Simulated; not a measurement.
# What r²SCAN and CCSD(T) cost for C2HB

C2HB (SMILES [BH+]C#[C]) has 4 atoms, and is taken here with a charge of +1 and with spin multiplicity 2. A run at the CCSD(T)/def2-TZVPP level (107 basis functions) needed 39 s, on 1 thread of an Intel Xeon at 2.5 GHz (Skylake/Cascade Lake). Every run below took under a minute.

Neighbour distances: C–C 1.23 Å, B–C 1.42 Å, B–H 1.18 Å. Single points, run with an electronic-structure code. Settings: unrestricted. Each run used 1 thread of an Intel Xeon at 2.5 GHz (Skylake/Cascade Lake).

| Method | Basis | Energy (hartree) | Correlation energy (hartree) | Wall time | Notes |
| --- | --- | --- | --- | --- | --- |
| PBE0 | def2-TZVPD (120 functions) | −101.00378 | – | 7.8 s | also forces |
| CCSD(T) | def2-TZVPP (107 functions) | −100.90282 | −0.33966 | 39 s | 3 frozen orbitals |

No cost ratio is given, since the runs differ in settings. ⟨S²⟩ of the unrestricted determinant reaches 1.47, against 0.75 for a pure spin state. The T1 diagnostic reaches 0.078, so coupled cluster is less dependable here than usual.

Another geometry was used too. Neighbour distances: C–C 1.22 Å, B–C 1.42 Å, B–H 1.16 Å. Single point, run with an electronic-structure code. Settings: def2-SVP (47 functions); unrestricted; no search from other starts. r²SCAN-D4 took 3.7 s on 1 thread of an Intel Xeon at 2.5 GHz (Skylake/Cascade Lake). Result: energy −100.96415 hartree.

A busy host probably lengthened the run of r²SCAN-D4.

The CCSD(T)/def2-TZVPP run was launched with `dft run input.yaml --threads 1 --pin off --max-ram 2610MiB --events-out events.jsonl --progress --plain --runs-dir runs`.

Each time is the wall time of a single run on a host shared with other jobs, which makes it rough. The times of the program are those of a development build of December 2026. Unless noted, its times include a search for a lower state from other starts. The results hold for the settings shown, and need not be converged.
